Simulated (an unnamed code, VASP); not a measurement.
# What r²SCAN cost for NaHgH3

The system is a crystal of composition NaHgH3. A relaxation of cell and atoms at the r²SCAN+rVV10 level (10 atoms, 6×6×6 k mesh) took 49 s in the unnamed code, on 4 threads of an Arm Neoverse V1.

Starting cell: 10 atoms, space group R-3c, edges of 5.561 Å, angles of 59.7°, 12.08 Å³ per atom. Relaxation of cell and atoms, computed with the unnamed code. Settings: plane waves to 500 eV with PAW; a 6×6×6 k mesh; no spin polarisation. r²SCAN+rVV10 took 49 s on 4 threads of an Arm Neoverse V1. Result: relaxed volume 12.01 Å³/atom, no gap.

The cell is the same as at the start above. Single point with forces and stress, computed with VASP 6.6.1. Settings: plane waves to 500 eV with PAW (H, Hg, Na_pv); a 4×4×4 k mesh; no spin polarisation; PBEsol with 1 MPI rank on an Intel Xeon. Result: no gap, pressure 0.0 GPa.

The r²SCAN+rVV10 run was launched with `dft run input.yaml --threads 4 --pin off --max-ram 4608MiB --backend cpu --events-out ev --progress --plain --runs-dir out`.

Each time is the wall time of a single run on a host shared with other jobs, which makes it rough. The unnamed code was a development build of December 2026, and later builds may differ in speed. Results belong to these settings; their convergence is not shown here.
